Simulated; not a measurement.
Timings for SnCl: PBE and r²SCAN

The system is a crystal of composition SnCl. A run at the r²SCAN level (2 atoms, 10×14×14 k mesh) took 25 s, on 1 thread of an Intel Xeon 6975P-C (Granite Rapids). Every run below took under a minute.

Cell: 2 atoms, space group Amm2, edges of 4.910, 3.479 and 3.479 Å, angles of 117.3°, 90° and 90°, 26.40 Å³ per atom. Single points with forces and stress, run with an electronic-structure code. Settings: a 10×14×14 k mesh; no spin polarisation. Each one ran with 1 thread of an Intel Xeon 6975P-C (Granite Rapids).

Method  Basis        Gap (eV)  Pressure (GPa)  Largest force (eV/Å)  Wall time  Notes
PBE     PAW, 420 eV  none      0.0             0.001                 41 s       also bands on a path, DOS, Bader charges, populations and fields on a grid
r²SCAN  PAW, 500 eV  none      −1.2            0.080                 25 s

No cost ratio is given, since the runs differ in settings.

The r²SCAN run was launched with:
    dft run input.yaml --threads 1 --pin off --max-ram 2560MiB --backend cpu --events-out ev --progress --plain --runs-dir out

Each time is the wall time of a single run on a shared host, where other jobs can slow it. The program was a development build of December 2026, and later builds may differ in speed. The results hold for the settings shown, and need not be converged.
